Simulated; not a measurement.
# How long does HSE06 take for Hf32CO64?

The system is a supercell of composition Hf32CO64. A run at the HSE06 level (97 atoms, 1×1×1 k mesh) finished in 20 s, on one NVIDIA H100 GPU and 4 threads of an AMD EPYC 7R13 (Zen 3). Every run below took under a minute.

Cell: 97 atoms, edges of 10.323, 10.425 and 10.705 Å, angles of 90°, 99.7° and 90°, 11.71 Å³ per atom. Single points with forces, run with an electronic-structure code. Settings: no spin polarisation. Hardware for each run: one NVIDIA H100 GPU and 4 threads of an AMD EPYC 7R13 (Zen 3).

| Method | Basis | k mesh | Gap (eV) | Largest force (eV/Å) | Wall time |
| --- | --- | --- | --- | --- | --- |
| PBE | PAW (an earlier set), 420 eV | 1×1×1 shifted | 2.33 | 0.032 | 2.8 s |
| r²SCAN | PAW (an earlier set), 500 eV | 1×1×1 | 2.54 | 0.221 | 2.6 s |
| HSE06 | PAW (an earlier set), 420 eV | 1×1×1 | 3.46 | 0.484 | 20 s |

No ratio to PBE is drawn for r²SCAN or HSE06, since the runs differ in settings.

Each time is the wall time of a single run on a host shared with other jobs, which makes it rough. Other jobs may have used the GPU too. The program was a development build of December 2026, and later builds may differ in speed. Gaps lie between the cell's highest filled and lowest empty level on the k mesh. Results belong to these settings; their convergence is not shown here.
